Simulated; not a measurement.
# ZnSi2ClF2 at 2 levels of theory: results, times and hardware

ZnSi2ClF2 (SMILES F[Si+]1[Zn][Si]1(F)Cl) has 6 atoms, and is taken here with a charge of +1 and with spin multiplicity 1. A run at the CCSD(T)/def2-SVP level (113 basis functions) finished in 16 s, on 2 threads of an Intel Xeon Platinum 8259CL (Cascade Lake).

Neighbour distances: Zn–Si 2.47 to 2.81 Å, Si–Cl 2.01 Å, Si–Si 2.43 Å, Si–F 1.61 to 1.62 Å. Single points, run with an electronic-structure code. Hardware for each run: 2 threads of an Intel Xeon Platinum 8259CL (Cascade Lake).
- MP2 (def2-TZVPP, 252 functions; 22 frozen orbitals): 12 s; energy −3015.74586 hartree, correlation energy −1.71027 hartree
- CCSD(T) (def2-SVP, 113 functions; 22 frozen orbitals): 16 s; energy −3014.21668 hartree, correlation energy −1.06153 hartree

No cost ratio is given, since the runs differ in settings.

The CCSD(T)/def2-SVP run was launched with `dft run input.yaml --threads 2 --pin off --max-ram 4350MiB --events-out events.jsonl --progress --plain --runs-dir runs`.

Each time is the wall time of a single run on a host shared with other jobs, which makes it rough. The program was a development build of December 2026, and later builds may differ in speed. Unless noted, its times include a search for a lower state from other starts. Results belong to these settings; their convergence is not shown here.
